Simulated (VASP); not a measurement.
# What PBE and r²SCAN cost for Mn2InN2

The system is a periodic cell of composition Mn2InN2. A run at the r²SCAN level (5 atoms, 8×8×3 k mesh) finished in 8.7 min in VASP, with 1 MPI rank on an Intel Xeon. Every run below took under ten minutes.

Cell: 5 atoms, edges of 3.211, 3.211 and 7.406 Å, angles of 90.2°, 90.2° and 60.3°, 13.27 Å³ per atom. Single points with forces and stress, computed with VASP 6.6.1. Settings: plane waves to 520 eV with PAW (In_d, Mn_pv, N). Each run used 1 MPI rank on an Intel Xeon.
- LDA (11×11×4 mesh; spin-polarised; also populations): 5.7 min; no gap, pressure −11.9 GPa, largest force 0.590 eV/Å, net moment 2.48 μB
- PBE (12×12×6 mesh; no spin polarisation; also fields on a grid): 4.2 min; no gap, pressure −3.2 GPa, largest force 0.296 eV/Å
- r²SCAN (8×8×3 mesh; spin-polarised; also populations): 8.7 min; no gap, pressure 3.3 GPa, largest force 0.186 eV/Å, net moment 4.35 μB

No ratio to PBE is drawn for r²SCAN, since the runs differ in settings. The time of r²SCAN includes a first step with PBE, which took 2.1 min.

Each step of the r²SCAN run was launched with `mpirun -np 1 vasp_std > vasp.out`.

Times are wall-clock times, each measured once on a shared host, where other jobs can slow it. The results hold for the settings shown, and need not be converged.
